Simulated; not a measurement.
Timings for C4H4BFO: HF and r²SCAN

C4H4BFO (SMILES OC1=CBC(F)=C1) has 11 atoms, and is taken here as neutral and with spin multiplicity 1. A run at the r²SCAN-D4/def2-SVP level (118 basis functions) finished in 5.1 s, on 2 threads of an AMD EPYC (Zen 3).

Neighbour distances include: C–F 1.34 Å, C–O 1.33 Å, C–C 1.33 to 1.49 Å, B–C 1.53 to 1.60 Å. Single points, computed with an electronic-structure code. Each one ran with 2 threads of an AMD EPYC (Zen 3).

Method     Basis                     Energy (hartree)  HOMO–LUMO gap (eV)  Wall time  Notes
r²SCAN-D4  def2-SVP (118 functions)  −354.23414        1.95                5.1 s      no search from other starts
HF         STO-3G (39 functions)     −348.12938        –                   0.94 s

No ratio is drawn from the two times, since the runs differ in settings.

The r²SCAN-D4/def2-SVP run was launched with:
    dft run input.yaml --threads 2 --pin off --max-ram 5220MiB --events-out events.jsonl --progress --plain --runs-dir runs

Each time is the wall time of a single run on a host shared with other jobs, which makes it rough. The program was a development build of December 2026, and later builds may differ in speed. Unless noted, its times include a search for a lower state from other starts. The results hold for the settings shown, and need not be converged.
